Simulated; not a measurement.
# What HF and r²SCAN cost for CHClMgTe

CHClMgTe has 5 atoms, and is taken here as neutral and with spin multiplicity 1. A run at the r²SCAN-D4/def2-SVP level (81 basis functions) finished in 2.6 s, on 2 threads of an Intel Xeon at 2.7 GHz.

Neighbour distances include: C–Te 2.04 Å, Mg–Cl 2.66 Å, C–Cl 1.80 Å, Mg–C 2.19 Å. Single points, run with an electronic-structure code. Hardware for each run: 2 threads of an Intel Xeon at 2.7 GHz.

| Method | Basis | Energy (hartree) | Wall time | Notes |
| --- | --- | --- | --- | --- |
| r²SCAN-D4 | def2-SVP (81 functions) | −966.72202 | 2.6 s | no search from other starts; core potential |
| HF | STO-3G (51 functions) | −7236.70339 | 0.64 s |  |

No ratio is drawn from the two times, since the runs differ in settings.

The r²SCAN-D4/def2-SVP run was launched with `dft run input.yaml --threads 2 --pin off --max-ram 4350MiB --events-out events.jsonl --progress --plain --runs-dir runs`.

Each time is the wall time of a single run on a shared host, where other jobs can slow it. The times of the program are those of a development build of December 2026. Unless noted, its times include a search for a lower state from other starts. Results belong to these settings; their convergence is not shown here.
